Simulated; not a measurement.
CH8GaSbSi: results and run times by method

CH8GaSbSi (SMILES [SiH3][CH2][SbH][GaH2]) has 12 atoms, and is taken here as neutral and with spin multiplicity 1. A run at the CCSD(T)/def2-SVP level (130 basis functions) needed 24 s, on 2 threads of an Intel Xeon Platinum 8259CL (Cascade Lake). Every run below took under a minute.

Neighbour distances include: Ga–Sb 2.73 Å, C–Sb 2.28 Å, Si–C 1.88 Å, Sb–H 1.74 Å. Single points, computed with an electronic-structure code. Settings: core potential. Hardware for each run: 2 threads of an Intel Xeon Platinum 8259CL (Cascade Lake).

Method   Basis                       Energy (hartree)  Correlation energy (hartree)  Wall time  Notes
MP2      def2-TZVPP (283 functions)  −2494.87442       −0.90076                      13 s       19 frozen orbitals
CCSD(T)  def2-SVP (130 functions)    −2494.23207       −0.66441                      24 s       19 frozen orbitals

No cost ratio is given, since the runs differ in settings.

Another geometry was used too. Neighbour distances include: Ga–Sb 2.62 Å, C–Sb 2.19 Å, Si–C 1.89 Å, Sb–H 1.73 Å. Single point, run with an electronic-structure code. Settings: def2-SVP (130 functions); no search from other starts; core potential. r²SCAN-D4 took 2.8 s on 2 threads of an Intel Xeon Platinum 8259CL (Cascade Lake). Result: energy −2497.14632 hartree.

The CCSD(T)/def2-SVP run was launched with:
    dft run input.yaml --threads 2 --pin off --max-ram 4350MiB --events-out events.jsonl --progress --plain --runs-dir runs

Each time is the wall time of a single run on a shared host, where other jobs can slow it. The times of the program are those of a development build of December 2026. Unless noted, its times include a search for a lower state from other starts. Results belong to these settings; their convergence is not shown here.
